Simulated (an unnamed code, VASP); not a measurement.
# The cost of calculations on MoSi2

The system is a crystal of composition MoSi2. A relaxation of cell and atoms at the r²SCAN+rVV10 level (6 atoms, 6×6×6 k mesh) took 8.0 min in VASP, with 1 MPI rank on an Intel Xeon 6975P-C (Granite Rapids).

Starting cell: 6 atoms, space group P6_3/mmc, edges of 4.428, 4.428 and 4.932 Å, angles of 90°, 90° and 120°, 13.95 Å³ per atom. Relaxation of cell and atoms, computed with VASP 6.6.1. Settings: plane waves to 600 eV with PAW (Mo_sv, Si); a 6×6×6 k mesh; no spin polarisation. r²SCAN+rVV10 took 8.0 min with 1 MPI rank on an Intel Xeon 6975P-C (Granite Rapids). Result: relaxed volume 13.99 Å³/atom, no gap.

The time of r²SCAN+rVV10 includes a first step with PBE, which took 25 s. A busy host probably lengthened the run of r²SCAN+rVV10.

Starting cell: 6 atoms, space group P6_3/mmc, edges of 4.078, 4.078 and 5.546 Å, angles of 90°, 90° and 120°, 13.31 Å³ per atom. Relaxation of cell and atoms, computed with the unnamed code. Further output: fields on a grid. Settings: plane waves to 420 eV with PAW; a 6×6×4 k mesh; no spin polarisation; PBEsol. Result: relaxed volume 13.95 Å³/atom, no gap.

Each step of the r²SCAN+rVV10 run was launched with `mpirun -np 1 vasp_std > vasp.out`.

Times are wall-clock times, each measured once on a shared host, where other jobs can slow it. The unnamed code was a development build of December 2026. The results hold for the settings shown, and need not be converged.
